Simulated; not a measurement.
# The cost of calculations on SiNH5Cl2

SiNH5Cl2 has 9 atoms, and is taken here as neutral and with spin multiplicity 1. A run at the CCSD(T)/def2-TZVPP level (227 basis functions) needed 68 s, on 4 threads of an Arm Neoverse V1. Every run below took under five minutes.

Neighbour distances include: Si–Cl 2.06 Å, Si–N 1.73 Å, Cl–H 1.32 Å, Si–H 1.48 Å. No bond of normal length joins SiNH4Cl and HCl, which come within 1.84 Å. The geometry need not be a minimum. Single points, computed with an electronic-structure code. Each run used 4 threads of an Arm Neoverse V1.

| Method | Basis | Energy (hartree) | Correlation energy (hartree) | HOMO–LUMO gap (eV) | Wall time | Notes |
| --- | --- | --- | --- | --- | --- | --- |
| LDA | def2-TZVPP (227 functions) | −1263.18433 | – | – | 1.0 s |  |
| PBE-D4 | def2-TZVPP (227 functions) | −1267.21225 | – | – | 1.6 s |  |
| B97M-V | def2-TZVPP (227 functions) | −1267.48372 | – | – | 6.0 s |  |
| r²SCAN-D4 | def2-TZVPP (227 functions) | −1267.68966 | – | – | 3.3 s |  |
| HF | STO-3G (37 functions) | −1251.47223 | – | – | 0.10 s |  |
| B3LYP-D4 | def2-TZVPP (227 functions) | −1267.87541 | – | – | 2.1 s |  |
| PBE0-D4 | def2-TZVPP (227 functions) | −1267.32115 | – | 8.54 | 2.5 s |  |
| ωB97M-V | def2-TZVPP (227 functions) | −1267.70815 | – | – | 6.5 s |  |
| B2PLYP | def2-TZVPP (227 functions) | −1267.38102 | – | – | 3.7 s | 16 frozen orbitals |
| MP2 | def2-QZVPP (417 functions) | −1266.29387 | −0.80844 | – | 14 s | 16 frozen orbitals |
| RPA@PBE | def2-TZVPP (227 functions) | −1266.64627 | −1.24936 | – | 3.5 s | 16 frozen orbitals |
| CCSD(T) | def2-TZVPP (227 functions) | −1266.27784 | −0.83027 | – | 68 s | 16 frozen orbitals |

On like hardware and at like settings, B2PLYP/def2-TZVPP took about 2.4 times as long as PBE-D4/def2-TZVPP, RPA@PBE/def2-TZVPP about 2.2 times and CCSD(T)/def2-TZVPP about 44 times. No ratio to PBE-D4/def2-TZVPP is drawn for MP2/def2-QZVPP, since the runs differ in settings.

The CCSD(T)/def2-TZVPP run was launched with `dft run in.yaml --threads 4 --pin off --events-out ev --progress --plain --max-ram 9574MiB`.

Times are wall-clock times, each measured once on a host shared with other jobs, which makes it rough. The program was a development build of December 2026, and later builds may differ in speed. Unless noted, its times include a search for a lower state from other starts. The results hold for the settings shown, and need not be converged.
